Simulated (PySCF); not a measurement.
# C4H4I2Nd: results and run times by method

C4H4I2Nd has 11 atoms, and is taken here with a charge of −1 and with spin multiplicity 1. A run at the ωB97X level (161 basis functions) finished in 15 s in PySCF, on 4 threads of an Arm Neoverse V2, building on an earlier run. Every run below took under a minute.

Neighbour distances: Nd–I 3.10 Å, Nd–C 2.54 Å, C–C 1.45 to 1.46 Å, C–H 1.09 Å. Single points with forces, run with PySCF 2.14.0. Settings: Nd lcecp-1-SVP with ECP49, C def2-SVP, H def2-SVP, I def2-SVP with ECP28 (161 functions); density fitting; 3 f electrons in the core, outside the multiplicity; started from an earlier run. Each one ran with 4 threads of an Arm Neoverse V2.

| Method | Energy (hartree) | HOMO–LUMO gap (eV) | Wall time |
| --- | --- | --- | --- |
| BLYP | −783.97691 | 1.65 | 9.4 s |
| TPSS | −784.03630 | 2.04 | 13 s |
| HF | −780.61499 | 7.48 | 6.9 s |
| ωB97X | −784.25913 | 7.15 | 15 s |

No ratio to BLYP is drawn for TPSS or ωB97X, because of a start from an earlier run.

The ωB97X run was launched with `OMP_NUM_THREADS=4 python run.py`.

Times are wall-clock times, each measured once on a shared host, where other jobs can slow it. The results hold for the settings shown, and need not be converged.
